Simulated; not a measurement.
# How long does PBE0-DH take for C2H4O3Ti?

C2H4O3Ti has 10 atoms, and is taken here with a charge of −1 and with spin multiplicity 2. A run at the PBE0-DH/cc-pVTZ level (274 basis functions) needed 61 s, on 8 threads of an Arm Neoverse V1. Every run below took under five minutes.

Neighbour distances include: Ti–O 1.78 to 1.79 Å, Ti–C 2.05 Å, C–C 1.21 Å, O–H 0.96 Å. Single points, computed with an electronic-structure code. Hardware for each run: 8 threads of an Arm Neoverse V1.
- LDA (ANO-RCC-VTZP, 265 functions; restricted open-shell; also forces): 22 s; energy −1154.19605 hartree
- PBE0-DH (cc-pVTZ, 274 functions; 10 frozen orbitals; unrestricted): 61 s; energy −1153.43079 hartree

No ratio is drawn from the two times, since the runs differ in settings.

Another geometry was used too. Neighbour distances include: Ti–O 1.77 Å, Ti–C 2.05 Å, C–C 1.22 Å, O–H 0.96 Å. Single point, computed with an electronic-structure code. Settings: def2-SVPD (175 functions); unrestricted; no search from other starts. PBE0 took 6.9 s on 2 threads of an Intel Xeon 6975P-C (Granite Rapids). Result: energy −1153.00950 hartree.

The PBE0-DH/cc-pVTZ run was launched with `dft run in.yaml --threads 8 --pin off --events-out ev --progress --plain --max-ram 18278MiB`.

Times are wall-clock times, each measured once on a host shared with other jobs, which makes it rough. The program was a development build of December 2026, and later builds may differ in speed. Unless noted, its times include a search for a lower state from other starts. Results belong to these settings; their convergence is not shown here.
